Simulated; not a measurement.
CuSi48C48: results and run times by method

The system is a supercell of composition CuSi48C48. A run at the HSE06 level (97 atoms, 1×1×1 shifted k mesh) finished in 3.5 min, on 8 threads of an Intel Xeon 6975P-C (Granite Rapids), building on an earlier run.

Cell: 97 atoms, edges of 10.718, 10.718 and 10.129 Å, angles of 90°, 90° and 120°, 10.39 Å³ per atom. Single points with forces, computed with an electronic-structure code. Settings: spin-polarised; total moment held. Each run used 8 threads of an Intel Xeon 6975P-C (Granite Rapids).

Method  Basis                         k mesh         Gap (eV)  Largest force (eV/Å)  Net moment (μB)  Wall time  Notes
PBE     PAW (an earlier set), 420 eV  2×2×2 shifted  none      0.172                 1.00             44 s       started from an earlier run; also populations, field gradients and analysis of states
r²SCAN  PAW (an earlier set), 500 eV  1×1×1 shifted  0.32      0.355                 1.00             22 s
HSE06   PAW (an earlier set), 420 eV  1×1×1 shifted  –         0.180                 –                3.5 min    started from an earlier run; also populations, field gradients and analysis of states

No ratio to PBE is drawn for r²SCAN or HSE06, since the runs differ in settings. At one k point in this cell, the results of HSE06 may be off.

The HSE06 run was launched with:
    dft run input.yaml --threads 8 --pin off --max-ram 19783MiB --backend cpu --events-out ev --progress --plain --runs-dir out

Times are wall-clock times, each measured once on a shared host, where other jobs can slow it. The program was a development build of December 2026, and later builds may differ in speed. With spin, its times can include a search for a lower state. Gaps lie between the cell's highest filled and lowest empty level on the k mesh. The results hold for the settings shown, and need not be converged.
